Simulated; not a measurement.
# C2H3F3Si: results and run times by method

C2H3F3Si has 9 atoms, and is taken here with a charge of +1 and with spin multiplicity 2. A run at the PBE0/def2-SVPD level (157 basis functions) needed 8.1 s, on 2 threads of an Arm Neoverse V2.

Neighbour distances: Si–F 1.60 Å, Si–C 1.83 Å, C–C 1.34 Å, C–H 1.10 Å. Single point, computed with an electronic-structure code. Settings: def2-SVPD (157 functions); unrestricted. PBE0 took 8.1 s on 2 threads of an Arm Neoverse V2. Result: energy −665.93727 hartree.

Another geometry was used too. Neighbour distances: Si–F 1.58 Å, Si–C 1.82 Å, C–C 1.33 Å, C–H 1.09 Å. Single point with forces, computed with an electronic-structure code. Settings: def2-TZVPP (239 functions); unrestricted. PBE took 9.0 s on 4 threads of an Intel Xeon Platinum 8259CL (Cascade Lake). Result: energy −666.45744 hartree.

The PBE0/def2-SVPD run was launched with `dft run input.yaml --threads 2 --pin off --max-ram 5220MiB --events-out events.jsonl --progress --plain --runs-dir runs`.

Times are wall-clock times, each measured once on a shared host, where other jobs can slow it. The program was a development build of December 2026, and later builds may differ in speed. Unless noted, its times include a search for a lower state from other starts. Results belong to these settings; their convergence is not shown here.
